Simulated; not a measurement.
How long does CCSD(T) take for Y5?

Y5 has 5 atoms, and is taken here with a charge of +1 and with spin multiplicity 1. A run at the CCSD(T)/def2-SVP level (155 basis functions) took 2.1 min, on 4 threads of an Arm Neoverse V1, building on an earlier run.

Neighbour distances: Y–Y 3.23 to 3.30 Å. Single points, run with an electronic-structure code. Settings: no search from other starts. Each run used 4 threads of an Arm Neoverse V1.

Method     Basis                      Energy (hartree)  Correlation energy (hartree)  HOMO–LUMO gap (eV)  Wall time  Notes
BLYP-D4    def2-TZVP (200 functions)  −191.11008        –                             0.25                7.0 s      core potential; started from an earlier run
PBE-D4     def2-TZVP (200 functions)  −191.31641        –                             0.23                6.5 s      core potential; started from an earlier run; also forces
r²SCAN-D4  def2-TZVP (200 functions)  −191.31931        –                             0.39                11 s       core potential; started from an earlier run
HF         STO-3G (135 functions)     −16487.08604      –                             5.21                11 s
LC-ωPBE    def2-TZVP (200 functions)  −191.22368        –                             5.09                18 s       core potential; started from an earlier run
PBE0-D4    def2-TZVP (200 functions)  −191.20333        –                             1.42                9.0 s      core potential; started from an earlier run
ωB97M-V    def2-TZVP (200 functions)  −190.81766        –                             4.47                2.1 min    core potential; started from an earlier run
MP2        def2-TZVP (200 functions)  −190.29696        −1.27786                      –                   18 s       no frozen orbitals; core potential; started from an earlier run
CCSD(T)    def2-SVP (155 functions)   −189.99094        −1.04351                      –                   2.1 min    no frozen orbitals; core potential; started from an earlier run

No ratio to PBE-D4/def2-TZVP is drawn for the higher levels, since the runs differ in settings. The T1 diagnostic reaches 0.052, so coupled cluster is less dependable here than usual.

The CCSD(T)/def2-SVP run was launched with:
    dft run in.yaml --threads 4 --pin off --events-out ev --progress --plain --max-ram 4787MiB

Times are wall-clock times, each measured once on a shared host, where other jobs can slow it. The program was a development build of December 2026, and later builds may differ in speed. Results belong to these settings; their convergence is not shown here.
